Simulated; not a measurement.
# The cost of calculations on CH3AlSn

CH3AlSn has 6 atoms, and is taken here as neutral and with spin multiplicity 1. A run at the CCSD(T)/def2-TZVPP level (165 basis functions) took 36 s, on 2 threads of an Arm Neoverse V2. Every run below took under a minute.

Neighbour distances include: Al–Sn 2.82 Å, Sn–C 2.07 Å, Al–C 1.84 Å, Al–H 1.57 to 1.68 Å. Single points, run with an electronic-structure code. Settings: core potential. Hardware for each run: 2 threads of an Arm Neoverse V2.

| Method | Basis | Energy (hartree) | Correlation energy (hartree) | HOMO–LUMO gap (eV) | Dipole (D) | Wall time | Notes |
| --- | --- | --- | --- | --- | --- | --- | --- |
| PBE0 | def2-TZVPD (163 functions) | −496.45595 | – | 4.57 | 0.73 | 4.5 s | also forces |
| CCSD(T) | def2-TZVPP (165 functions) | −495.44834 | −0.59733 | – | – | 36 s | 10 frozen orbitals |

No ratio is drawn from the two times, since the runs differ in settings.

The CCSD(T)/def2-TZVPP run was launched with `dft run input.yaml --threads 2 --pin off --max-ram 4350MiB --events-out events.jsonl --progress --plain --runs-dir runs`.

Each time is the wall time of a single run on a shared host, where other jobs can slow it. The times of the program are those of a development build of December 2026. Unless noted, its times include a search for a lower state from other starts. Results belong to these settings; their convergence is not shown here.
